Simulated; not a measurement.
# ZrNH2: results and run times by method

ZrNH2 has 4 atoms, and is taken here with a charge of +1 and with spin multiplicity 3, which need not be its ground state. A run at the CCSDT(Q)/def2-SVP level (55 basis functions) took 1.9 min, on 1 thread of an Arm Neoverse V1.

Neighbour distances: Zr–N 1.98 Å, N–H 1.01 Å. Single points, run with an electronic-structure code. Settings: unrestricted; core potential.

| Method | Basis | Energy (hartree) | Correlation energy (hartree) | Wall time | Hardware | Notes |
| --- | --- | --- | --- | --- | --- | --- |
| PBE | def2-SVP (55 functions) | −102.59344 | – | 25 s | 1 thread, Arm Neoverse V1 |  |
| r²SCAN | def2-SVP (55 functions) | −102.64293 | – | 55 s | 1 thread, Arm Neoverse V1 |  |
| HF | def2-SVP (55 functions) | −101.85533 | – | 2.6 s | 1 thread, Arm Neoverse V1 |  |
| B3LYP | def2-SVP (55 functions) | −102.66681 | – | 8.5 s | 1 thread, Arm Neoverse V1 |  |
| PBE0 | def2-SVP (55 functions) | −102.57494 | – | 12 s | 1 thread, Arm Neoverse V1 |  |
| ωB97M-V | def2-SVP (55 functions) | −102.53785 | – | 54 s | 1 thread, Arm Neoverse V1 |  |
| B2PLYP | def2-SVP (55 functions) | −102.43575 | – | 17 s | 1 thread, Arm Neoverse V1 | 5 frozen orbitals |
| RPA@PBE | def2-SVP (55 functions) | −102.20817 | −0.37857 | 29 s | 1 thread, Arm Neoverse V1 | 5 frozen orbitals |
| CCSD(T) | def2-SVP (55 functions) | −102.09098 | −0.23565 | 39 s | 1 thread, Arm Neoverse V1 | 5 frozen orbitals |
| CCSD(T) | def2-TZVPP (115 functions) | −102.22337 | −0.28718 | 39 s | 1 × NVIDIA H100 + 2 threads, AMD EPYC 7R13 (Zen 3) | 5 frozen orbitals; also forces |
| CCSDT(Q) | def2-SVP (55 functions) | −102.09236 | −0.23703 | 1.9 min | 1 thread, Arm Neoverse V1 | 5 frozen orbitals |

No ratio to PBE/def2-SVP is drawn for the higher levels, because of different hardware or settings or searches for a lower state. CCSDT(Q)/def2-SVP lies 1.38 millihartree below CCSD(T)/def2-SVP.

The CCSDT(Q)/def2-SVP run was launched with `dft run in.yaml --threads 1 --pin off --events-out ev --progress --plain --max-ram 2393MiB`.

Times are wall-clock times, each measured once on a shared host, where other jobs can slow it. Other jobs may have used the GPU too. The program was a development build of December 2026, and later builds may differ in speed. Unless noted, its times include a search for a lower state from other starts. The results hold for the settings shown, and need not be converged.
